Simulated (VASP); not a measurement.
# TaP47: results and run times by method

The system is a slab of composition TaP47. A run at the HSE06 level (48 atoms, 1×1×1 k mesh) finished in 21 min in VASP, with 4 MPI ranks on an Intel Xeon Platinum 8488C (Sapphire Rapids).

Cell: 48 atoms, edges of 13.141, 13.298 and 18.000 Å, angles of 90°. Single points with forces and stress, computed with VASP 6.6.1. Settings: plane waves to 400 eV with PAW (P, Ta_pv); a 1×1×1 k mesh; no spin polarisation.
- PBEsol: 12 min with 1 MPI rank on an AMD EPYC (Zen 5); gap 0.76 eV, largest force 0.040 eV/Å
- HSE06 (PRECFOCK = Fast): 21 min with 4 MPI ranks on an Intel Xeon Platinum 8488C (Sapphire Rapids); gap 1.45 eV, largest force 0.436 eV/Å

No ratio is drawn from the two times, since the runs differ in hardware and settings. The gap is 0.69 eV wider with HSE06 than with PBEsol. The time of HSE06 includes a first step with PBE, which took 3.0 min.

Each step of the HSE06 run was launched with `mpirun -np 4 vasp_gam > vasp.out`.

Each time is the wall time of a single run on a shared host, where other jobs can slow it. Gaps lie between the cell's highest filled and lowest empty level on the k mesh. The results hold for the settings shown, and need not be converged.
